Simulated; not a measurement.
# HfH2O2F2: results and run times by method

HfH2O2F2 has 7 atoms, and is taken here with a charge of +1 and with spin multiplicity 2. A run at the PBE0/def2-TZVPD level (221 basis functions) needed 37 s, on 2 threads of an Arm Neoverse V2. Every run below took under five minutes.

Neighbour distances: Hf–F 1.92 Å, Hf–O 1.92 Å, O–H 0.95 Å. Single point, run with an electronic-structure code. Settings: def2-TZVPD (221 functions); unrestricted; core potential. PBE0 took 37 s on 2 threads of an Arm Neoverse V2. Result: energy −399.03753 hartree.

Another geometry was used too. Neighbour distances: Hf–F 1.88 to 2.10 Å, Hf–O 2.06 to 2.07 Å, O–H 0.74 to 0.92 Å. The geometry need not be a minimum. Single point, run with an electronic-structure code. Settings: ANO-RCC-VTZP (252 functions); unrestricted. PBE took 4.5 min on 4 threads of an Arm Neoverse V1. Result: energy −15431.44515 hartree.

The PBE0/def2-TZVPD run was launched with `dft run input.yaml --threads 2 --pin off --max-ram 5220MiB --events-out events.jsonl --progress --plain --runs-dir runs`.

Times are wall-clock times, each measured once on a shared host, where other jobs can slow it. The times of the program are those of a development build of December 2026. Unless noted, its times include a search for a lower state from other starts. Results belong to these settings; their convergence is not shown here.
